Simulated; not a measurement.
# What PBE and PBE0 cost for Ga2PCl3

Ga2PCl3 has 6 atoms, and is taken here as neutral and with spin multiplicity 3, which need not be its ground state. A run at the PBE0-D4/def2-TZVP level (244 basis functions) finished in 64 s, on 4 threads of an Arm Neoverse N1. Every run below took under five minutes.

Neighbour distances: Ga–Ga 2.80 Å, Ga–Cl 2.13 to 2.40 Å, Ga–P 2.21 Å. Single points, computed with an electronic-structure code. Settings: def2-TZVP (244 functions); unrestricted; no search from other starts. Hardware for each run: 4 threads of an Arm Neoverse N1.
- PBE-D4 (started from an earlier run): 15 s; energy −5570.52298 hartree
- r²SCAN-D4 (started from an earlier run): 46 s; energy −5571.67489 hartree
- PBE0-D4: 64 s; energy −5570.72810 hartree

No ratio to PBE-D4 is drawn for r²SCAN-D4 or PBE0-D4, because of different settings or a start from an earlier run.

The PBE0-D4 run was launched with `dft run in.yaml --threads 4 --pin off --events-out ev --progress --plain --max-ram 4787MiB`.

Each time is the wall time of a single run on a shared host, where other jobs can slow it. The times of the program are those of a development build of December 2026. The results hold for the settings shown, and need not be converged.
